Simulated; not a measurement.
# Ti11Sn13O48: results and run times by method

The system is a periodic cell of composition Ti11Sn13O48. A run at the HSE06 level (72 atoms, 1×1×1 k mesh) needed 5.9 min, on 7 threads of an Arm Neoverse V2.

Starting cell: 72 atoms, space group P1, edges of 9.382, 9.382 and 9.276 Å, angles of 90°, 11.34 Å³ per atom. Relaxation of the atoms and part of the cell, run with an electronic-structure code. Further output: populations. Settings: plane waves to 420 eV with PAW; a 1×1×1 shifted k mesh; no spin polarisation; symmetry off. PBEsol took 2.3 min on 7 threads of an Arm Neoverse V2. Result: relaxed volume 11.37 Å³/atom, gap 2.37 eV.

Another cell: 72 atoms, space group P1, edges of 9.383, 9.393 and 9.287 Å, angles of 90°, 11.37 Å³ per atom. Single point with forces, populations and analysis of states, run with an electronic-structure code. Settings: plane waves to 420 eV with PAW; a 1×1×1 k mesh; no spin polarisation. HSE06 took 5.9 min on 7 threads of an Arm Neoverse V2. Result: gap 3.89 eV, largest force 0.357 eV/Å.

Times are wall-clock times, each measured once on a shared host, where other jobs can slow it. The times of the program are those of a development build of December 2026. Gaps are read on the k mesh, which can miss the band edges. The results hold for the settings shown, and need not be converged.
